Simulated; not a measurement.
# The cost of calculations on C2H5BrOSi

C2H5BrOSi has 10 atoms, and is taken here with a charge of +1 and with spin multiplicity 2. A run at the RPA@HF/x2c-TZVPPall level (253 basis functions) needed 8.0 s, on 4 threads of an AMD EPYC 9R14 (Zen 4). Every run below took under a minute.

Neighbour distances include: C–Br 1.96 Å, Si–O 1.68 Å, Si–C 1.81 Å, C–O 1.43 Å. Single points, run with an electronic-structure code. Each one ran with 4 threads of an AMD EPYC 9R14 (Zen 4).

| Method | Basis | Energy (hartree) | Correlation energy (hartree) | Wall time | Notes |
| --- | --- | --- | --- | --- | --- |
| PBE0 | def2-TZVPD (259 functions) | −3017.21274 | – | 12 s | unrestricted |
| RPA@HF | x2c-TZVPPall (253 functions) | −3048.76150 | −1.46847 | 8.0 s | no frozen orbitals; restricted open-shell; no search from other starts |

No cost ratio is given, since the runs differ in settings.

The RPA@HF/x2c-TZVPPall run was launched with `dft run in.yaml --threads 4 --pin off --events-out ev --progress --plain --max-ram 10444MiB`.

Times are wall-clock times, each measured once on a shared host, where other jobs can slow it. The times of the program are those of a development build of December 2026. Unless noted, its times include a search for a lower state from other starts. Results belong to these settings; their convergence is not shown here.
